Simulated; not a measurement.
# Si41H46 at 5 levels of theory: results, times and hardware

Si41H46 has 87 atoms, and is taken here as neutral and with spin multiplicity 1. A run at the MP2/def2-SVP level (968 basis functions) needed 17 s, on one NVIDIA H100 GPU and 11 threads of an AMD EPYC 7R13 (Zen 3), building on an earlier run. Every run below took under a minute.

Neighbour distances: Si–Si 2.34 to 2.37 Å, Si–H 1.51 Å. Single points, computed with an electronic-structure code. Settings: no search from other starts. Each run used one NVIDIA H100 GPU and 11 threads of an AMD EPYC 7R13 (Zen 3).
- PBE-D4 (def2-TZVP, 1793 functions; density fitting; started from an earlier run): 15 s; energy −11892.03764 hartree, HOMO–LUMO gap 3.02 eV
- r²SCAN-D4 (def2-SVP, 968 functions; density fitting; started from an earlier run): 8.5 s; energy −11892.93569 hartree, HOMO–LUMO gap 3.49 eV
- HF (STO-3G, 415 functions; density fitting): 7.0 s; energy −11737.81373 hartree, HOMO–LUMO gap 13.36 eV
- PBE0-D4 (def2-TZVP, 1793 functions; density fitting; started from an earlier run): 24 s; energy −11893.19757 hartree, HOMO–LUMO gap 4.52 eV
- MP2 (def2-SVP, 968 functions; 205 frozen orbitals; started from an earlier run): 17 s; energy −11873.70273 hartree, correlation energy −4.01482 hartree

No ratio to PBE-D4/def2-TZVP is drawn for r²SCAN-D4/def2-SVP, PBE0-D4/def2-TZVP or MP2/def2-SVP, because of different settings or a start from an earlier run.

The MP2/def2-SVP run was launched with `dft run in.yaml --threads 11 --pin off --events-out ev --progress --plain --max-ram 174080MiB --backend cuda --devices 0, --max-vram 75GiB`.

Each time is the wall time of a single run on a shared host, where other jobs can slow it. The times of the program are those of a development build of December 2026. The results hold for the settings shown, and need not be converged.
